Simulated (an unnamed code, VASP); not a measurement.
# What r²SCAN cost for PbGe2P2

The system is a crystal of composition PbGe2P2. A relaxation of cell and atoms at the r²SCAN+rVV10 level (5 atoms, 8×8×8 k mesh) needed 6.5 min in the unnamed code, on 2 threads of an Intel Xeon at 2.5 GHz (Skylake/Cascade Lake).

Starting cell: 5 atoms, space group R-3m, edges of 8.779 Å, angles of 24.2°, 20.04 Å³ per atom. Relaxation of cell and atoms, run with the unnamed code. Further output: fields on a grid. Settings: plane waves to 500 eV with PAW; an 8×8×8 k mesh; no spin polarisation. r²SCAN+rVV10 took 6.5 min on 2 threads of an Intel Xeon at 2.5 GHz (Skylake/Cascade Lake). Result: relaxed volume 20.75 Å³/atom, no gap.

The cell is the same as at the start above. Single point with forces, stress and fields on a grid, computed with VASP 6.6.1. Settings: plane waves to 520 eV with PAW (Ge_d, P, Pb_d); a 6×6×6 k mesh; no spin polarisation; PBEsol. Result: no gap, pressure 0.0 GPa, largest force 0.016 eV/Å.

The r²SCAN+rVV10 run was launched with `dft run input.yaml --threads 2 --pin off --max-ram 2211MiB --backend cpu --events-out ev --progress --plain --runs-dir out`.

Times are wall-clock times, each measured once on a shared host, where other jobs can slow it. The times of the unnamed code are those of a development build of December 2026. Results belong to these settings; their convergence is not shown here.
